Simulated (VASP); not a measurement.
CaWO3 at 2 levels of theory: results, times and hardware

The system is a crystal of composition CaWO3. A run at the r²SCAN+U level (5 atoms, 6×6×6 k mesh) took 2.4 min in VASP, with 1 MPI rank on an Intel Xeon 6975P-C (Granite Rapids).

Starting cell: 5 atoms, space group Pm-3m, edges of 4.086 Å, angles of 90°, 13.64 Å³ per atom. Relaxation of cell and atoms, computed with VASP 6.6.1. Further output: populations. Settings: plane waves to 600 eV with PAW (Ca_sv, O, W_sv); a 6×6×6 k mesh; noncollinear spin. PBEsol+U+SOC (U = 3.65 eV on W) took 2.4 min with 4 MPI ranks on an AMD EPYC 9R45 (Zen 5). Result: relaxed volume 12.44 Å³/atom.

Another cell: 5 atoms, space group Pm-3m, edges of 4.032 Å, angles of 90°, 13.11 Å³ per atom. Single point with populations and fields on a grid, run with VASP 6.6.1. Settings: plane waves to 660 eV with PAW (Ca_sv, O, W_sv); a 6×6×6 k mesh; spin-polarised. r²SCAN+U (U = 1.03 eV on W) took 2.4 min with 1 MPI rank on an Intel Xeon 6975P-C (Granite Rapids). Result: no gap, pressure −10.7 GPa, net moment 0.50 μB.

The time of r²SCAN+U includes a first step with PBE, which took 41 s.

Each step of the r²SCAN+U run was launched with:
    mpirun -np 1 vasp_std > vasp.out

Each time is the wall time of a single run on a host shared with other jobs, which makes it rough. The results hold for the settings shown, and need not be converged.
